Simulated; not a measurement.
# C5H11NO at 3 levels of theory: results, times and hardware

C5H11NO (SMILES COC1CC(N)C1) has 18 atoms, and is taken here as neutral and with spin multiplicity 1. A run at the CCSD(T)/def2-SVP level (153 basis functions) needed 84 s, on 2 threads of an Arm Neoverse V2. Every run below took under five minutes.

Neighbour distances include: C–O 1.40 Å, C–N 1.44 Å, C–C 1.54 to 1.56 Å, N–H 1.02 Å. Single points, run with an electronic-structure code. Hardware for each run: 2 threads of an Arm Neoverse V2.
- MP2 (def2-TZVPP, 371 functions; 7 frozen orbitals): 18 s; energy −326.43672 hartree, correlation energy −1.30384 hartree
- CCSD(T) (def2-SVP, 153 functions; 7 frozen orbitals): 84 s; energy −325.92573 hartree, correlation energy −1.16140 hartree

No cost ratio is given, since the runs differ in settings.

Another geometry was used too. Neighbour distances include: C–O 1.40 Å, C–N 1.44 Å, C–C 1.53 to 1.55 Å, N–H 1.01 to 1.02 Å. Single point, computed with an electronic-structure code. Settings: def2-SVP (153 functions); no search from other starts. r²SCAN-D4 took 3.3 s on 2 threads of an Arm Neoverse V2. Result: energy −326.64731 hartree, HOMO–LUMO gap 6.68 eV.

The CCSD(T)/def2-SVP run was launched with `dft run input.yaml --threads 2 --pin off --max-ram 5220MiB --events-out events.jsonl --progress --plain --runs-dir runs`.

Each time is the wall time of a single run on a shared host, where other jobs can slow it. The program was a development build of December 2026, and later builds may differ in speed. Unless noted, its times include a search for a lower state from other starts. Results belong to these settings; their convergence is not shown here.
